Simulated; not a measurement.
# Cs3I2 at 8 levels of theory: results, times and hardware

Cs3I2 has 5 atoms, and is taken here as neutral and with spin multiplicity 2. A run at the CCSD(T)/def2-SVP level (124 basis functions) needed 3.3 min, on 4 threads of an Arm Neoverse V2, building on an earlier run. Every run below took under five minutes.

Neighbour distances: Cs–Cs 5.05 to 5.11 Å, Cs–I 3.57 to 3.79 Å. Single points, run with an electronic-structure code. Settings: unrestricted; no search from other starts; core potential; started from an earlier run. Each one ran with 4 threads of an Arm Neoverse V2.

| Method | Basis | Energy (hartree) | Correlation energy (hartree) | Dipole (D) | Wall time | Notes |
| --- | --- | --- | --- | --- | --- | --- |
| PBE-D4 | def2-TZVP (187 functions) | −656.10228 | – | 4.55 | 8.0 s | also forces |
| r²SCAN-D4 | def2-TZVP (187 functions) | −656.37537 | – | – | 18 s |  |
| PBE0-D4 | def2-TZVP (187 functions) | −656.13949 | – | – | 13 s |  |
| r²SCANh-D4 | def2-TZVP (187 functions) | −656.33613 | – | – | 23 s |  |
| ωB97X-V | def2-TZVP (187 functions) | −656.05257 | – | – | 38 s |  |
| PBE-QIDH | def2-TZVP (187 functions) | −655.65271 | – | – | 19 s | 8 frozen orbitals |
| MP2 | def2-TZVP (187 functions) | −654.46383 | −1.31854 | – | 6.5 s | 8 frozen orbitals |
| CCSD(T) | def2-SVP (124 functions) | −653.52574 | −0.39516 | – | 3.3 min | 8 frozen orbitals |

No ratio to PBE-D4/def2-TZVP is drawn for the higher levels, since the runs differ in settings.

The CCSD(T)/def2-SVP run was launched with `dft run in.yaml --threads 4 --pin off --events-out ev --progress --plain --max-ram 4787MiB`.

Times are wall-clock times, each measured once on a shared host, where other jobs can slow it. The times of the program are those of a development build of December 2026. The results hold for the settings shown, and need not be converged.
